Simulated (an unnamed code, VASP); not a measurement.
# The cost of calculations on RbMnAs

The system is a crystal of composition RbMnAs. A run at the r²SCAN level (6 atoms, 4×4×3 k mesh) finished in 11 s in the unnamed code, on 1 thread of an Intel Xeon 6975P-C (Granite Rapids).

Cell: 6 atoms, space group P4/nmm, edges of 4.400, 4.400 and 8.064 Å, angles of 90°, 26.02 Å³ per atom. Single point with forces, stress, populations and field gradients, computed with VASP 6.6.1. Settings: plane waves to 400 eV with PAW (As, Mn_pv, Rb_sv); a 7×7×4 k mesh; spin-polarised; PBE. Result: no gap, pressure 0.7 GPa, largest force 0.787 eV/Å, net moment 9.06 μB.

The forces show that the atoms are well away from equilibrium.

Another cell: 6 atoms, space group P4/nmm, edges of 4.472, 4.472 and 8.195 Å, angles of 90°, 27.31 Å³ per atom. Single point with forces and stress, computed with the unnamed code. Settings: plane waves to 500 eV with PAW; a 4×4×3 k mesh; no spin polarisation. r²SCAN took 11 s on 1 thread of an Intel Xeon 6975P-C (Granite Rapids). Result: no gap, pressure −10.5 GPa, largest force 2.654 eV/Å.

The forces show that the atoms are well away from equilibrium.

The r²SCAN run was launched with `dft run input.yaml --threads 1 --pin off --max-ram 2560MiB --backend cpu --events-out ev --progress --plain --runs-dir out`.

Each time is the wall time of a single run on a shared host, where other jobs can slow it. The unnamed code was a development build of December 2026, and later builds may differ in speed. Results belong to these settings; their convergence is not shown here.
